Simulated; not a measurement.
# Timings for Al6Ge: PBE, PBE0 and more

Al6Ge has 7 atoms, and is taken here with a charge of −1 and with spin multiplicity 2. A run at the PBE0-D4/def2-TZVPD level (312 basis functions) needed 39 s, on 4 threads of an Arm Neoverse V2.

Neighbour distances: Al–Ge 2.61 Å, Al–Al 2.60 to 2.86 Å. Single points, run with an electronic-structure code. Settings: def2-TZVPD (312 functions); unrestricted; no search from other starts. Hardware for each run: 4 threads of an Arm Neoverse V2.
- PBE-D4 (started from an earlier run): 43 s; energy −3530.67300 hartree
- HF (started from an earlier run): 31 s; energy −3526.91190 hartree
- PBE0-D4: 39 s; energy −3530.83064 hartree

No ratio to PBE-D4 is drawn for PBE0-D4, since the runs differ in settings. ⟨S²⟩ of the unrestricted determinant reaches 2.36, against 0.75 for a pure spin state.

The PBE0-D4 run was launched with `dft run in.yaml --threads 4 --pin off --events-out ev --progress --plain --max-ram 4787MiB`.

Each time is the wall time of a single run on a shared host, where other jobs can slow it. The program was a development build of December 2026, and later builds may differ in speed. Results belong to these settings; their convergence is not shown here.
